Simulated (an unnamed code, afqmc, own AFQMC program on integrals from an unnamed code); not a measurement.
What BLYP and CCSD(T) cost for C2H6Ga

C2H6Ga (SMILES C[CH2][GaH]) has 9 atoms, and is taken here as neutral and with spin multiplicity 2. A run at the CCSD(T)/def2-TZVPP level (194 basis functions) needed 70 s in the unnamed code, on 4 threads of an Intel Xeon Platinum 8581C (Emerald Rapids).

Neighbour distances: Ga–C 2.00 Å, C–C 1.52 Å, Ga–H 1.60 Å, C–H 1.09 to 1.10 Å. Single points, run with the unnamed code. Settings: unrestricted. Each one ran with 4 threads of an Intel Xeon Platinum 8581C (Emerald Rapids).

Method     Basis                       Energy (hartree)  Correlation energy (hartree)  Dipole (D)  Wall time  Notes
BLYP-D4    def2-TZVPP (194 functions)  −2004.68348       –                             –           1.2 s
revPBE-D4  def2-TZVPP (194 functions)  −2004.50633       –                             –           1.2 s
B97M-V     def2-TZVPP (194 functions)  −2004.28295       –                             –           4.1 s
r²SCAN-D4  def2-TZVPP (194 functions)  −2004.58998       –                             0.89        2.4 s      also forces
HSE06-D4   def2-TZVPP (194 functions)  −2004.29555       –                             –           1.9 s
PBE0-D4    def2-TZVPP (194 functions)  −2004.30173       –                             –           1.6 s
ωB97X-V    def2-TZVPP (194 functions)  −2004.44767       –                             –           4.5 s
PBE-QIDH   def2-TZVPP (194 functions)  −2003.94682       –                             –           2.7 s      11 frozen orbitals
MP2        def2-QZVPP (383 functions)  −2003.34185       −0.83440                      –           11 s       11 frozen orbitals
RPA@PBE    def2-TZVPP (194 functions)  −2003.36941       −0.95494                      –           2.8 s      11 frozen orbitals
CCSD(T)    def2-TZVPP (194 functions)  −2003.08122       −0.61800                      –           70 s       11 frozen orbitals

No ratio to BLYP-D4/def2-TZVPP is drawn for the higher levels, because of different settings or searches for a lower state.

Another geometry was used too. Neighbour distances: Ga–C 2.00 Å, C–C 1.52 Å, Ga–H 1.61 Å, C–H 1.10 to 1.11 Å. Single point, run with afqmc (an in-house AFQMC program). Settings: def2-TZVP (146 functions); unrestricted; 17 correlated electrons; integrals made beforehand. AFQMC/CISD (phaseless, with the CISD trial state; statistical error 0.23 millihartree) result: energy −2002.92015 hartree.

Neighbour distances at the start: Ga–C 1.91 Å, C–C 1.45 Å, Ga–H 0.74 Å, C–H 1.07 to 1.16 Å. Geometry optimisation, computed with the unnamed code. Settings: def2-SVP (90 functions); unrestricted. PBE0 took 16 s on one NVIDIA H100 GPU and 1 thread of an AMD EPYC 7R13 (Zen 3). Result: energy −2003.96371 hartree, dipole 0.85 D.

The CCSD(T)/def2-TZVPP run was launched with:
    dft run in.yaml --threads 4 --pin off --events-out ev --progress --plain --max-ram 10444MiB

Each time is the wall time of a single run on a shared host, where other jobs can slow it. Other jobs may have used the GPU too. The unnamed code was a development build of December 2026, and later builds may differ in speed. Unless noted, its times include a search for a lower state from other starts. Results belong to these settings; their convergence is not shown here.
